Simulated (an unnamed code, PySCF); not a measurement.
# How long does CCSD(T) take for CHF3Te?

CHF3Te (SMILES FC(F)(F)[TeH]) has 6 atoms, and is taken here as neutral and with spin multiplicity 1. A run at the CCSD(T)/def2-SVP level (87 basis functions) finished in 35 s in the unnamed code, on 1 thread of an Arm Neoverse V2.

Neighbour distances: C–Te 2.17 Å, C–F 1.33 to 1.34 Å, Te–H 1.66 Å. Single points, run with the unnamed code. Settings: def2-SVP (87 functions); core potential. Each one ran with 1 thread of an Arm Neoverse V2.

| Method | Energy (hartree) | Correlation energy (hartree) | HOMO–LUMO gap (eV) | Wall time | Notes |
| --- | --- | --- | --- | --- | --- |
| PBE | −605.64481 | – | 3.52 | 5.7 s |  |
| r²SCAN | −605.93210 | – | 3.93 | 11 s |  |
| HF | −603.46133 | – | 11.19 | 2.5 s |  |
| CAM-B3LYP | −605.88142 | – | 7.79 | 8.4 s |  |
| PBE0 | −605.65881 | – | 5.46 | 7.5 s |  |
| ωB97M-V | −605.85716 | – | 9.61 | 75 s |  |
| B2PLYP | −605.42815 | – | – | 9.9 s | 8 frozen orbitals |
| MP2 | −604.26313 | −0.80179 | – | 3.3 s | 8 frozen orbitals |
| CCSD(T) | −604.30437 | −0.84303 | – | 35 s | 8 frozen orbitals |

On like hardware and at like settings, ωB97M-V took about 13 times as long as PBE. No ratio to PBE is drawn for some of the others, since the runs differ in settings. MP2 gives 95 % of the correlation energy of CCSD(T).

The geometry is the same as above. Single points, computed with PySCF 2.14.0. Hardware for each run: 1 thread of an Intel Xeon at 2.7 GHz.

| Method | Basis | Energy (hartree) | Correlation energy (hartree) | HOMO–LUMO gap (eV) | Dipole (D) | Notes |
| --- | --- | --- | --- | --- | --- | --- |
| HF | def2-SVP (87 functions) | −603.46133 | – | 11.19 | 2.20 | core potential; also forces |
| PBE0 | def2-SVP (87 functions) | −605.65881 | – | 5.46 | 1.55 | core potential; also forces |
| MP2 | def2-SVP (87 functions) | −604.26313 | −0.80179 | – | – | 8 frozen orbitals; core potential; also forces |
| CCSD(T) | STO-3G (48 functions) | −6879.37683 | −0.15552 | – | – | 22 frozen orbitals |

The CCSD(T)/def2-SVP run was launched with `dft run job.yaml --threads 1 --pin off --max-ram 2610MiB --events-out events.jsonl --progress --plain --runs-dir runs`.

Each time is the wall time of a single run on a shared host, where other jobs can slow it. The unnamed code was a development build of December 2026, and later builds may differ in speed. Unless noted, its times include a search for a lower state from other starts. Results belong to these settings; their convergence is not shown here.
